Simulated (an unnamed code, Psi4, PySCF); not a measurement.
# How long does CCSD(T) take for SiH5?

SiH5 (SMILES [SiH5-]) has 6 atoms, and is taken here with a charge of −1 and with spin multiplicity 1. A run at the CCSD(T)/def2-TZVP level (67 basis functions) took 0.91 s in the unnamed code, on 1 thread of an Intel Xeon at 2.7 GHz.

Neighbour distances: Si–H 1.49 to 1.64 Å. Single points, run with the unnamed code.

| Method | Basis | Energy (hartree) | Correlation energy (hartree) | Wall time | Hardware | Notes |
| --- | --- | --- | --- | --- | --- | --- |
| PBE | STO-3G (14 functions) | −288.70467 | – | 0.83 s | 1 thread, Arm Neoverse V1 |  |
| SVWN5 | STO-3G (14 functions) | −287.60616 | – | 0.52 s | 1 thread, Arm Neoverse V1 |  |
| r²SCAN | STO-3G (14 functions) | −288.85701 | – | 1.9 s | 1 thread, Arm Neoverse V1 |  |
| HF | STO-3G (14 functions) | −288.20257 | – | 0.08 s | 1 thread, Arm Neoverse V1 |  |
| HSE06 | STO-3G (14 functions) | −288.74178 | – | 1.1 s | 1 thread, Arm Neoverse V1 |  |
| PBE0 | STO-3G (14 functions) | −288.74930 | – | 0.83 s | 1 thread, Arm Neoverse V1 |  |
| ωB97M-V | STO-3G (14 functions) | −288.87781 | – | 12 s | 1 thread, Arm Neoverse V1 |  |
| B2PLYP | STO-3G (14 functions) | −288.69818 | – | 1.1 s | 1 thread, Arm Neoverse V1 | 5 frozen orbitals |
| MP2 | STO-3G (14 functions) | −288.25444 | −0.05187 | 0.08 s | 1 thread, Arm Neoverse V1 | 5 frozen orbitals |
| RPA@PBE | STO-3G (14 functions) | −288.32244 | −0.13268 | 1.2 s | 1 thread, Arm Neoverse V1 | 5 frozen orbitals |
| CCSD(T) | STO-3G (14 functions) | −288.27856 | −0.07599 | 0.10 s | 1 thread, Arm Neoverse V1 | 5 frozen orbitals |
| CCSD(T) | def2-TZVP (67 functions) | −291.97430 | −0.20805 | 0.91 s | 1 thread, Intel Xeon at 2.7 GHz | 5 frozen orbitals |
| CCSDT | STO-3G (14 functions) | −288.27883 | −0.07626 | 0.14 s | 1 thread, Arm Neoverse V1 | 5 frozen orbitals |
| CCSDT(Q) | STO-3G (14 functions) | −288.27880 | −0.07623 | 0.16 s | 1 thread, Arm Neoverse V1 | 5 frozen orbitals |
| CCSDTQ | STO-3G (14 functions) | −288.27878 | −0.07622 | 0.81 s | 1 thread, Arm Neoverse V1 | 5 frozen orbitals |
| full CI | STO-3G (14 functions) | −288.27878 | – | 0.24 s | 1 thread, Arm Neoverse V1 | 5 frozen orbitals |

With matching settings and hardware, ωB97M-V/STO-3G took about 6.5 times as long as r²SCAN/STO-3G, B2PLYP/STO-3G about 0.57 times and RPA@PBE/STO-3G about 0.65 times. A ratio under one can come from fewer iterations or a quieter host. No ratio to r²SCAN/STO-3G is drawn for some of the others, because of different hardware or settings or a very short run. CCSDTQ/STO-3G lies 0.22 millihartree below CCSD(T)/STO-3G.

The geometry is the same as above. Single points, run with PySCF 2.14.0. Settings: STO-3G (14 functions). Each one ran with 1 thread of an Arm Neoverse V2.

| Method | Energy (hartree) | Correlation energy (hartree) | HOMO–LUMO gap (eV) | Notes |
| --- | --- | --- | --- | --- |
| PBE | −288.70467 | – | 8.81 |  |
| r²SCAN | −288.85701 | – | 9.49 |  |
| PBE0 | −288.74930 | – | 11.33 |  |
| B2PLYP | −288.69818 | – | – | 5 frozen orbitals |
| MP2 | −288.25444 | −0.05187 | – | 5 frozen orbitals |
| CISD | −288.27537 | −0.07281 | – | 5 frozen orbitals |
| CCSD(T) | −288.27856 | −0.07599 | – | 5 frozen orbitals |
| CCSDT(Q) | −288.27880 | −0.07623 | – | 5 frozen orbitals |

No ratio to PBE is drawn for the higher levels, because of a very short run. The highest filled level lies above zero in at least one run, where the extra charge is then held only by the finite basis. CCSDT(Q) lies 0.24 millihartree below CCSD(T).

The geometry is the same as above. Single points, run with Psi4 1.11.

| Method | Basis | Energy (hartree) | Correlation energy (hartree) | HOMO–LUMO gap (eV) | Hardware | Notes |
| --- | --- | --- | --- | --- | --- | --- |
| PBE | def2-SVP (43 functions) | −292.16555 | – | 5.07 | 1 thread, Intel Xeon Platinum 8581C (Emerald Rapids) |  |
| HF | def2-SVP (43 functions) | −291.65820 | – | 13.21 | 1 thread, AMD EPYC 7R43 (Zen 3) | also forces |
| BHandH | cc-pV(T+d)Z (109 functions) | −292.05512 | – | 7.78 | 1 thread, AMD EPYC 7R43 (Zen 3) | sfX2C |
| CCSD | jun-cc-pVDZ (47 functions) | −291.93570 | −0.19208 | – | 1 thread, Intel Xeon Platinum 8581C (Emerald Rapids) | no frozen orbitals; also forces |

No ratio to PBE/def2-SVP is drawn for BHandH/cc-pV(T+d)Z or CCSD/jun-cc-pVDZ, since the runs differ in hardware or settings. The highest filled level lies above zero in at least one run, where the extra charge is then held only by the finite basis.

The CCSD(T)/def2-TZVP run was launched with `dft run molecule.yaml --threads 1 --pin off --max-ram 2610MiB --events-out events.jsonl --progress --plain --runs-dir runs`.

Times are wall-clock times, each measured once on a shared host, where other jobs can slow it. The times of the unnamed code are those of a development build of December 2026. Unless noted, its times include a search for a lower state from other starts. Results belong to these settings; their convergence is not shown here.
